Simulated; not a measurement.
# The cost of calculations on Mg8O8

Mg8O8 has 16 atoms, and is taken here with a charge of −1 and with spin multiplicity 2. A run at the PBE0-D4/def2-SVP level (256 basis functions) took 37 s, on 4 threads of an Arm Neoverse V2. Every run below took under a minute.

Neighbour distances: Mg–Mg 2.63 to 2.92 Å, Mg–O 1.93 to 2.12 Å. Single points, run with an electronic-structure code. Settings: def2-SVP (256 functions); unrestricted; no search from other starts. Each one ran with 4 threads of an Arm Neoverse V2.

| Method | Energy (hartree) | Wall time | Notes |
| --- | --- | --- | --- |
| PBE-D4 | −2200.78370 | 20 s | started from an earlier run |
| PBE0-D4 | −2200.89310 | 37 s |  |

No ratio is drawn from the two times, since the runs differ in settings. The highest filled level lies above zero in at least one run, where the extra charge is then held only by the finite basis.

The PBE0-D4 run was launched with `dft run in.yaml --threads 4 --pin off --events-out ev --progress --plain --max-ram 6963MiB`.

Times are wall-clock times, each measured once on a shared host, where other jobs can slow it. The times of the program are those of a development build of December 2026. Results belong to these settings; their convergence is not shown here.
